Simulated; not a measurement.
# How long does LC-ωPBE take for CH6B3F?

CH6B3F has 11 atoms, and is taken here with a charge of +1 and with spin multiplicity 2. A run at the LC-ωPBE/def2-SVP level (100 basis functions) needed 4.1 s, on 2 threads of an Arm Neoverse V1.

Neighbour distances include: B–F 1.34 Å, B–C 1.55 to 1.58 Å, B–B 1.68 Å, C–H 1.09 to 1.10 Å. Single point, computed with an electronic-structure code. Settings: ANO-RCC-VTZP (234 functions); unrestricted. SVWN5 took 15 s on 2 threads of an Arm Neoverse V1. Result: energy −214.04484 hartree.

Another geometry was used too. Neighbour distances include: B–F 1.34 Å, B–C 1.55 to 1.57 Å, B–B 1.65 Å, C–H 1.08 to 1.09 Å. The geometry need not be a minimum. Single point, computed with an electronic-structure code. Settings: def2-SVP (100 functions); unrestricted. LC-ωPBE took 4.1 s on 2 threads of an Arm Neoverse V1. Result: energy −215.39937 hartree.

The LC-ωPBE/def2-SVP run was launched with `dft run in.yaml --threads 2 --pin off --events-out ev --progress --plain --max-ram 4352MiB`.

Each time is the wall time of a single run on a host shared with other jobs, which makes it rough. The program was a development build of December 2026, and later builds may differ in speed. Unless noted, its times include a search for a lower state from other starts. Results belong to these settings; their convergence is not shown here.
